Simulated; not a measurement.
# What r²SCAN and CCSD(T) cost for C6H10N

C6H10N (SMILES CC#[N+]CC1CC1) has 17 atoms, and is taken here with a charge of +1 and with spin multiplicity 1. A run at the CCSD(T)/def2-SVP level (148 basis functions) took 31 s, on 4 threads of an Arm Neoverse V1.

Neighbour distances: C–N 1.15 to 1.45 Å, C–C 1.45 to 1.51 Å, C–H 1.09 to 1.10 Å. Single points, computed with an electronic-structure code. Each one ran with 4 threads of an Arm Neoverse V1.
- MP2 (def2-TZVPP, 357 functions; 7 frozen orbitals): 8.4 s; energy −288.48053 hartree, correlation energy −1.17232 hartree
- CCSD(T) (def2-SVP, 148 functions; 7 frozen orbitals): 31 s; energy −288.06170 hartree, correlation energy −1.06905 hartree

No ratio is drawn from the two times, since the runs differ in settings.

Another geometry was used too. Neighbour distances: C–N 1.15 to 1.39 Å, C–C 1.40 to 1.52 Å, C–H 1.08 to 1.10 Å. Single point, run with an electronic-structure code. Settings: def2-SVP (148 functions); no search from other starts. r²SCAN-D4 took 1.8 s on 4 threads of an Arm Neoverse V1. Result: energy −288.71271 hartree.

The CCSD(T)/def2-SVP run was launched with `dft run input.yaml --threads 4 --pin off --max-ram 7830MiB --events-out events.jsonl --progress --plain --runs-dir runs`.

Times are wall-clock times, each measured once on a shared host, where other jobs can slow it. The times of the program are those of a development build of December 2026. Unless noted, its times include a search for a lower state from other starts. Results belong to these settings; their convergence is not shown here.
